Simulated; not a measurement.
# What PBE and CCSD(T) cost for Si2O3

Si2O3 has 5 atoms, and is taken here as neutral and with spin multiplicity 1. A run at the CCSD(T)/def2-TZVPP level (177 basis functions) finished in 31 s, on 4 threads of an Arm Neoverse V1, building on an earlier run.

Neighbour distances: Si–O 1.55 to 1.87 Å. Single points, run with an electronic-structure code. Settings: no search from other starts. Each one ran with 4 threads of an Arm Neoverse V1.

| Method | Basis | Energy (hartree) | Correlation energy (hartree) | HOMO–LUMO gap (eV) | Wall time | Notes |
| --- | --- | --- | --- | --- | --- | --- |
| PBE-D4 | def2-TZVP (167 functions) | −804.32447 | – | 1.22 | 1.1 s | started from an earlier run |
| B97M-V | def2-TZVP (167 functions) | −804.61231 | – | 1.47 | 3.7 s | started from an earlier run |
| r²SCAN-D4 | def2-TZVP (167 functions) | −804.67346 | – | 1.47 | 2.4 s | started from an earlier run |
| HF | 6-31G (53 functions) | −802.24478 | – | 9.09 | 0.20 s |  |
| B3LYP-D4 | 6-31G (53 functions) | −804.53178 | – | 2.39 | 0.60 s |  |
| PBE0-D4 | def2-TZVP (167 functions) | −804.34486 | – | 3.16 | 2.0 s | started from an earlier run |
| MP2 | def2-TZVP (167 functions) | −803.52263 | −0.90779 | – | 1.4 s | 13 frozen orbitals; started from an earlier run |
| RPA@PBE | def2-TZVP (167 functions) | −803.91753 | −1.39350 | – | 2.6 s | 13 frozen orbitals; started from an earlier run |
| CCSD(T) | def2-TZVPP (177 functions) | −803.56508 | −0.94984 | – | 31 s | 13 frozen orbitals; started from an earlier run |

No ratio to PBE-D4/def2-TZVP is drawn for the higher levels, because of different settings or a start from an earlier run.

The CCSD(T)/def2-TZVPP run was launched with `dft run in.yaml --threads 4 --pin off --events-out ev --progress --plain --max-ram 4787MiB`.

Each time is the wall time of a single run on a shared host, where other jobs can slow it. The times of the program are those of a development build of December 2026. The results hold for the settings shown, and need not be converged.
